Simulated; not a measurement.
# Timings for PdBr2: PBE and r²SCAN

The system is a crystal of composition PdBr2. A run at the r²SCAN+U level (3 atoms, 5×5×4 k mesh) needed 64 s, on 2 threads of an Arm Neoverse V1. Every run below took under five minutes.

Cell: 3 atoms, space group C2/m, edges of 4.165, 4.165 and 5.008 Å, angles of 90°, 90° and 63°, 25.80 Å³ per atom. Single points with forces and stress, computed with an electronic-structure code. Settings: a 5×5×4 k mesh; spin-polarised.

| Method | Basis | Gap (eV) | Pressure (GPa) | Largest force (eV/Å) | Net moment (μB) | Wall time | Hardware | Notes |
| --- | --- | --- | --- | --- | --- | --- | --- | --- |
| PBE+U | PAW, 420 eV | none | −3.8 | 1.048 | 0.79 | 12 s | 2 threads, Intel Xeon Platinum 8175M (Skylake) | U = 2 eV on Pd; also populations |
| r²SCAN+U | PAW, 500 eV | none | −0.9 | 0.595 | 0.19 | 64 s | 2 threads, Arm Neoverse V1 | U = 8 eV on Pd |

No cost ratio is given, since the runs differ in hardware and settings. The forces show that the atoms are well away from equilibrium.

The r²SCAN+U run was launched with `dft run input.yaml --threads 2 --pin off --max-ram 5632MiB --backend cpu --events-out ev --progress --plain --runs-dir out`.

Each time is the wall time of a single run on a host shared with other jobs, which makes it rough. The program was a development build of December 2026, and later builds may differ in speed. With spin, its times can include a search for a lower state. Some runs may not have reached the lowest state. Results belong to these settings; their convergence is not shown here.
